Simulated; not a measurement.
# Si4H7 at 2 levels of theory: results, times and hardware

Si4H7 (SMILES [SiH3][Si+]=[SiH][SiH3]) has 11 atoms, and is taken here with a charge of +1 and with spin multiplicity 1. A run at the r²SCAN-D4/def2-SVP level (107 basis functions) took 1.4 s, on 2 threads of an Intel Xeon Platinum 8375C (Ice Lake).

Neighbour distances: Si–Si 2.27 to 2.37 Å, Si–H 1.46 to 1.49 Å. Single points, run with an electronic-structure code. Each run used 2 threads of an Intel Xeon Platinum 8375C (Ice Lake).
- r²SCAN-D4 (def2-SVP, 107 functions; no search from other starts): 1.4 s; energy −1161.33198 hartree, HOMO–LUMO gap 1.62 eV
- HF (STO-3G, 43 functions): 0.18 s; energy −1146.25765 hartree

No cost ratio is given, since the runs differ in settings.

The r²SCAN-D4/def2-SVP run was launched with `dft run input.yaml --threads 2 --pin off --max-ram 4350MiB --events-out events.jsonl --progress --plain --runs-dir runs`.

Each time is the wall time of a single run on a shared host, where other jobs can slow it. The times of the program are those of a development build of December 2026. Unless noted, its times include a search for a lower state from other starts. Results belong to these settings; their convergence is not shown here.
